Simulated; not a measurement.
What PBE and r²SCAN cost for VOs2Ga

The system is a crystal of composition VOs2Ga. A relaxation of cell and atoms at the r²SCAN level (4 atoms, 14×14×14 k mesh) needed 2.0 min, on 1 thread of an Arm Neoverse V2. Every run below took under five minutes.

Starting cell: 4 atoms, space group Fm-3m, edges of 4.285 Å, angles of 60°, 13.91 Å³ per atom. Relaxations of cell and atoms, run with an electronic-structure code. Settings: a 14×14×14 k mesh; no spin polarisation.

Method  Basis        Relaxed volume (Å³/atom)  Gap (eV)  Wall time  Hardware
PBE     PAW, 420 eV  13.89                     none      38 s       1 thread, Arm Neoverse V1
r²SCAN  PAW, 500 eV  13.60                     none      2.0 min    1 thread, Arm Neoverse V2

No ratio is drawn from the two times, since the runs differ in hardware and settings.

The r²SCAN run was launched with:
    dft run input.yaml --threads 1 --pin off --max-ram 2560MiB --backend cpu --events-out ev --progress --plain --runs-dir out

Times are wall-clock times, each measured once on a shared host, where other jobs can slow it. The program was a development build of December 2026, and later builds may differ in speed. The results hold for the settings shown, and need not be converged.
